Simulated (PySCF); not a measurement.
# C5H8O3 at 2 levels of theory: results, times and hardware

C5H8O3 (SMILES CC(=O)C1OCCO1) has 16 atoms, and is taken here as neutral and with spin multiplicity 1. An NMR calculation at the PBE0/pcSseg-1 level (176 basis functions) took 22 s in PySCF, on 1 thread of an Arm Neoverse V2. Every run below took under five minutes.

Neighbour distances: C–O 1.20 to 1.41 Å, C–C 1.49 to 1.55 Å, C–H 1.09 to 1.11 Å. NMR calculations, computed with PySCF 2.14.0 (with in-house routines). Settings: density fitting. Hardware for each run: 1 thread of an Arm Neoverse V2.
- PBE (IGLO-II, 224 functions): 62 s; mean C shielding 87.4 ppm, mean H shielding 28.45 ppm, HOMO–LUMO gap 3.79 eV
- PBE0 (pcSseg-1, 176 functions; also field gradients): 22 s; mean C shielding 91.3 ppm, mean H shielding 28.18 ppm, HOMO–LUMO gap 6.60 eV

No cost ratio is given, since the runs differ in settings.

Each time is the wall time of a single run on a host shared with other jobs, which makes it rough. Results belong to these settings; their convergence is not shown here.
